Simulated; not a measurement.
# How long does r²SCAN take for MgSiPH4F?

MgSiPH4F has 8 atoms, and is taken here as neutral and with spin multiplicity 1. A run at the r²SCAN-D4/def2-SVP level (88 basis functions) needed 1.8 s, on 2 threads of an Arm Neoverse V1. Every run below took under ten seconds.

Neighbour distances include: Si–P 2.21 Å, Mg–P 2.43 Å, P–F 1.88 Å, Mg–F 2.00 Å. Single points, run with an electronic-structure code. Each run used 2 threads of an Arm Neoverse V1.

| Method | Basis | Energy (hartree) | Wall time | Notes |
| --- | --- | --- | --- | --- |
| r²SCAN-D4 | def2-SVP (88 functions) | −932.70172 | 1.8 s | no search from other starts |
| HF | STO-3G (36 functions) | −919.97702 | 0.14 s |  |

No cost ratio is given, since the runs differ in settings.

The r²SCAN-D4/def2-SVP run was launched with `dft run input.yaml --threads 2 --pin off --max-ram 4350MiB --events-out events.jsonl --progress --plain --runs-dir runs`.

Times are wall-clock times, each measured once on a host shared with other jobs, which makes it rough. The program was a development build of December 2026, and later builds may differ in speed. Unless noted, its times include a search for a lower state from other starts. Results belong to these settings; their convergence is not shown here.
